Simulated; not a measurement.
# What PBE and r²SCAN cost for Zr2F

The system is a crystal of composition Zr2F. A run at the r²SCAN level (3 atoms, 12×12×12 k mesh) took 83 s, on 1 thread of an Intel Xeon at 2.5 GHz (Skylake/Cascade Lake). Every run below took under five minutes.

Cell: 3 atoms, space group I4/mmm, edges of 6.781, 6.781 and 3.184 Å, angles of 76.4°, 76.4° and 27.2°, 21.61 Å³ per atom. Single points with forces and stress, computed with an electronic-structure code. Settings: a 12×12×12 k mesh; no spin polarisation. Each one ran with 1 thread of an Intel Xeon at 2.5 GHz (Skylake/Cascade Lake).
- PBE (plane waves to 420 eV with PAW; also bands on a path, DOS, Bader charges, populations and fields on a grid): 2.8 min; no gap, pressure 0.0 GPa, largest force 0.000 eV/Å
- r²SCAN (plane waves to 500 eV with PAW): 83 s; no gap, pressure −0.8 GPa, largest force 0.025 eV/Å

No ratio is drawn from the two times, since the runs differ in settings.

The r²SCAN run was launched with `dft run input.yaml --threads 1 --pin off --max-ram 2560MiB --backend cpu --events-out ev --progress --plain --runs-dir out`.

Each time is the wall time of a single run on a shared host, where other jobs can slow it. The times of the program are those of a development build of December 2026. Results belong to these settings; their convergence is not shown here.
